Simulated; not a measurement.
# In15O23Cl: results and run times by method

The system is a supercell of composition In15O23Cl. A run at the HSE06 level (39 atoms, 1×1×1 shifted k mesh) took 12 min, on 8 threads of an Intel Xeon Platinum 8259CL (Cascade Lake), building on an earlier run.

Cell: 39 atoms, edges of 8.910 Å, angles of 109.5°, 13.96 Å³ per atom. Single points with forces, run with an electronic-structure code. Settings: a 1×1×1 shifted k mesh; spin-polarised; total moment held. Each run used 8 threads of an Intel Xeon Platinum 8259CL (Cascade Lake).
- LDA (plane waves to 420 eV with PAW (an earlier set)): 10 s; gap 0.03 eV, largest force 0.363 eV/Å, net moment 2.00 μB
- PBE (plane waves to 550 eV with PAW (an earlier set)): 17 s; gap 0.03 eV, largest force 0.042 eV/Å, net moment 2.00 μB
- r²SCAN (plane waves to 500 eV with PAW (an earlier set)): 24 s; gap 0.05 eV, largest force 0.223 eV/Å, net moment 2.00 μB
- HSE06 (plane waves to 420 eV with PAW (an earlier set); started from an earlier run; also populations, field gradients and analysis of states): 12 min; gap 0.57 eV, largest force 1.786 eV/Å, net moment 2.00 μB

No ratio to PBE is drawn for r²SCAN or HSE06, since the runs differ in settings. The gap is 0.54 eV wider with HSE06 than with LDA. At one k point in this cell, the results of HSE06 may be off.

The HSE06 run was launched with `dft run input.yaml --threads 8 --pin off --max-ram 18841MiB --backend cpu --events-out ev --progress --plain --runs-dir out`.

Times are wall-clock times, each measured once on a shared host, where other jobs can slow it. The program was a development build of December 2026, and later builds may differ in speed. With spin, its times can include a search for a lower state. Gaps lie between the cell's highest filled and lowest empty level on the k mesh. The 1×1×1 mesh is coarse, and a denser one would cost more. The results hold for the settings shown, and need not be converged.
